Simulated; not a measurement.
# How long does RPA@PBE take for C4H16F2FeN4?

C4H16F2FeN4 has 27 atoms, and is taken here as neutral and with spin multiplicity 5, which need not be its ground state. A run at the RPA@PBE/def2-TZVP level (451 basis functions) finished in 16 s, on one NVIDIA H100 GPU and 2 threads of an AMD EPYC 7R13 (Zen 3), building on an earlier run.

Neighbour distances include: Fe–F 1.92 to 1.93 Å, Fe–N 2.24 to 2.25 Å, C–N 1.46 Å, C–C 1.52 Å. Single points, computed with an electronic-structure code. Settings: unrestricted; no search from other starts. Each run used one NVIDIA H100 GPU and 2 threads of an AMD EPYC 7R13 (Zen 3).

| Method | Basis | Energy (hartree) | Correlation energy (hartree) | Dipole (D) | Wall time | Notes |
| --- | --- | --- | --- | --- | --- | --- |
| BLYP-D4 | def2-TZVP (451 functions) | −1844.77913 | – | – | 6.5 s | density fitting; started from an earlier run |
| PBE-D4 | def2-TZVP (451 functions) | −1843.96699 | – | 0.03 | 8.5 s | density fitting; started from an earlier run; also forces |
| r²SCAN-D4 | def2-TZVP (451 functions) | −1844.55573 | – | – | 8.0 s | density fitting; started from an earlier run |
| HF | STO-3G (84 functions) | −1818.87377 | – | – | 3.4 s |  |
| PBE0-D4 | def2-TZVP (451 functions) | −1844.02484 | – | – | 7.5 s | density fitting; started from an earlier run |
| MP2 | def2-TZVP (451 functions) | −1842.77396 | −2.48363 | – | 11 s | 15 frozen orbitals; started from an earlier run |
| RPA@PBE | def2-TZVP (451 functions) | −1844.00361 | −3.91955 | – | 16 s | 15 frozen orbitals; started from an earlier run |

No ratio to PBE-D4/def2-TZVP is drawn for the higher levels, since the runs differ in settings. ⟨S²⟩ of the unrestricted determinant reaches 6.91, against 6.00 for a pure spin state. A busy host probably lengthened the runs of HF/STO-3G and RPA@PBE/def2-TZVP.

The RPA@PBE/def2-TZVP run was launched with `dft run in.yaml --threads 2 --pin off --events-out ev --progress --plain --max-ram 22528MiB --backend cuda --devices 0, --max-vram 18GiB`.

Times are wall-clock times, each measured once on a shared host, where other jobs can slow it. Other jobs may have used the GPU too. The program was a development build of December 2026, and later builds may differ in speed. Results belong to these settings; their convergence is not shown here.
